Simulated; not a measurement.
# CH3AuMg at 2 levels of theory: results, times and hardware

CH3AuMg has 6 atoms, and is taken here as neutral and with spin multiplicity 1. A run at the CCSD(T)/def2-TZVPP level (161 basis functions) took 3.2 min, on 2 threads of an AMD EPYC (Zen 3). Every run below took under five minutes.

Neighbour distances: Mg–Au 2.64 Å, Au–C 2.07 Å, C–H 1.10 Å. Single points, run with an electronic-structure code. Settings: core potential. Each run used 2 threads of an AMD EPYC (Zen 3).
- PBE0 (def2-TZVPD, 142 functions; also forces): 8.4 s; energy −375.58551 hartree, HOMO–LUMO gap 3.57 eV, dipole 4.21 D
- CCSD(T) (def2-TZVPP, 161 functions; 2 frozen orbitals): 3.2 min; energy −375.05171 hartree, correlation energy −1.03655 hartree

No cost ratio is given, since the runs differ in settings.

The CCSD(T)/def2-TZVPP run was launched with `dft run input.yaml --threads 2 --pin off --max-ram 4350MiB --events-out events.jsonl --progress --plain --runs-dir runs`.

Times are wall-clock times, each measured once on a host shared with other jobs, which makes it rough. The program was a development build of December 2026, and later builds may differ in speed. Unless noted, its times include a search for a lower state from other starts. Results belong to these settings; their convergence is not shown here.
